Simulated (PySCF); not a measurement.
# What r²SCAN and TPSSh cost for C2N2NdS2

C2N2NdS2 has 7 atoms, and is taken here as neutral and with spin multiplicity 1. A run at the TPSSh level (123 basis functions) finished in 12 s in PySCF, on 2 threads of an Arm Neoverse V1, building on an earlier run. Every run below took under a minute.

Neighbour distances: Nd–N 2.39 Å, C–S 1.59 Å, C–N 1.20 Å. Single points with forces, run with PySCF 2.14.0. Settings: Nd lcecp-0-SVP with ECP50, N def2-SVP, C def2-SVP, S def2-SVP (123 functions); density fitting; 4 f electrons in the core, outside the multiplicity; started from an earlier run. Each run used 2 threads of an Arm Neoverse V1.

| Method | Energy (hartree) | HOMO–LUMO gap (eV) | Dipole (D) | Wall time |
| --- | --- | --- | --- | --- |
| r²SCAN | −1009.46338 | 3.20 | 8.31 | 12 s |
| TPSSh | −1009.64599 | 3.17 | 8.34 | 12 s |

No cost ratio is given, because of a start from an earlier run.

The TPSSh run was launched with `OMP_NUM_THREADS=2 python run.py`.

Each time is the wall time of a single run on a shared host, where other jobs can slow it. The results hold for the settings shown, and need not be converged.
